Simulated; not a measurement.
# C5H6FGeN: results and run times by method

C5H6FGeN (SMILES [F][GeH2][c]1ccncc1) has 14 atoms, and is taken here as neutral and with spin multiplicity 1. A run at the CCSD(T)/def2-SVP level (160 basis functions) finished in 77 s, on 4 threads of an Arm Neoverse V1. Every run below took under five minutes.

Neighbour distances include: Ge–F 1.75 Å, Ge–C 1.94 Å, C–N 1.33 Å, C–C 1.40 Å. Single points, run with an electronic-structure code. Each run used 4 threads of an Arm Neoverse V1.
- MP2 (def2-TZVPP, 349 functions; 16 frozen orbitals): 15 s; energy −2423.73542 hartree, correlation energy −1.48280 hartree
- CCSD(T) (def2-SVP, 160 functions; 16 frozen orbitals): 77 s; energy −2422.88439 hartree, correlation energy −1.29817 hartree

No ratio is drawn from the two times, since the runs differ in settings.

Another geometry was used too. Neighbour distances include: Ge–F 1.75 Å, Ge–C 1.97 Å, C–N 1.32 Å, C–C 1.39 Å. Single point, run with an electronic-structure code. Settings: def2-SVP (160 functions); no search from other starts. r²SCAN-D4 took 2.6 s on 4 threads of an Arm Neoverse V1. Result: energy −2425.04820 hartree.

The CCSD(T)/def2-SVP run was launched with `dft run input.yaml --threads 4 --pin off --max-ram 7830MiB --events-out events.jsonl --progress --plain --runs-dir runs`.

Times are wall-clock times, each measured once on a shared host, where other jobs can slow it. The program was a development build of December 2026, and later builds may differ in speed. Unless noted, its times include a search for a lower state from other starts. Results belong to these settings; their convergence is not shown here.
